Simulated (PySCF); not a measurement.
# B3H5O at 5 levels of theory: results, times and hardware

B3H5O (SMILES BBOB) has 9 atoms, and is taken here as neutral and with spin multiplicity 1. An NMR calculation at the B3LYP/pcSseg-2 level (214 basis functions) finished in 14 s in PySCF, on 1 thread of an Arm Neoverse V1. Every run below took under a minute.

Neighbour distances: B–O 1.33 to 1.34 Å, B–B 1.68 Å, B–H 1.21 to 1.22 Å. NMR calculations, run with PySCF 2.14.0 (with in-house routines). Settings: pcSseg-2 (214 functions); density fitting. Hardware for each run: 1 thread of an Arm Neoverse V1.
- BLYP: 20 s; mean H shielding 24.24 ppm, HOMO–LUMO gap 3.72 eV
- PBE: 20 s; mean H shielding 23.82 ppm, HOMO–LUMO gap 3.64 eV
- B3LYP: 14 s; mean H shielding 24.36 ppm, HOMO–LUMO gap 5.57 eV
- B97-2: 12 s; mean H shielding 24.40 ppm, HOMO–LUMO gap 5.76 eV
- PBE0: 12 s; mean H shielding 24.07 ppm, HOMO–LUMO gap 5.97 eV

At the same numerical settings on the same kind of machine, PBE0 took about 0.59 times as long as PBE. A ratio under one can come from fewer iterations or a quieter host.

Each time is the wall time of a single run on a shared host, where other jobs can slow it. The results hold for the settings shown, and need not be converged.
